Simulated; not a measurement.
# K4H4S4 at 7 levels of theory: results, times and hardware

K4H4S4 has 12 atoms, and is taken here as neutral and with spin multiplicity 1. A run at the RPA@PBE/def2-TZVP level (304 basis functions) finished in 27 s, on 4 threads of an Arm Neoverse V1, building on an earlier run.

Neighbour distances: K–K 4.39 Å, K–S 3.09 Å, S–H 1.35 Å. Single points, run with an electronic-structure code. Settings: def2-TZVP (304 functions); no search from other starts; started from an earlier run. Each run used 4 threads of an Arm Neoverse V1.

| Method | Energy (hartree) | Correlation energy (hartree) | HOMO–LUMO gap (eV) | Wall time | Notes |
| --- | --- | --- | --- | --- | --- |
| PBE-D4 | −3993.70520 | – | 3.40 | 13 s | also forces |
| r²SCAN-D4 | −3995.01917 | – | 4.18 | 25 s |  |
| HF | −3989.46134 | – | 8.74 | 19 s |  |
| PBE0-D4 | −3994.03453 | – | 5.03 | 25 s |  |
| PBE-QIDH | −3993.28563 | – | – | 32 s | 40 frozen orbitals |
| MP2 | −3990.85855 | −1.39717 | – | 19 s | 40 frozen orbitals |
| RPA@PBE | −3991.65602 | −2.26301 | – | 27 s | 40 frozen orbitals |

No ratio to PBE-D4 is drawn for the higher levels, since the runs differ in settings.

The RPA@PBE run was launched with `dft run in.yaml --threads 4 --pin off --events-out ev --progress --plain --max-ram 4787MiB`.

Each time is the wall time of a single run on a host shared with other jobs, which makes it rough. The program was a development build of December 2026, and later builds may differ in speed. The results hold for the settings shown, and need not be converged.
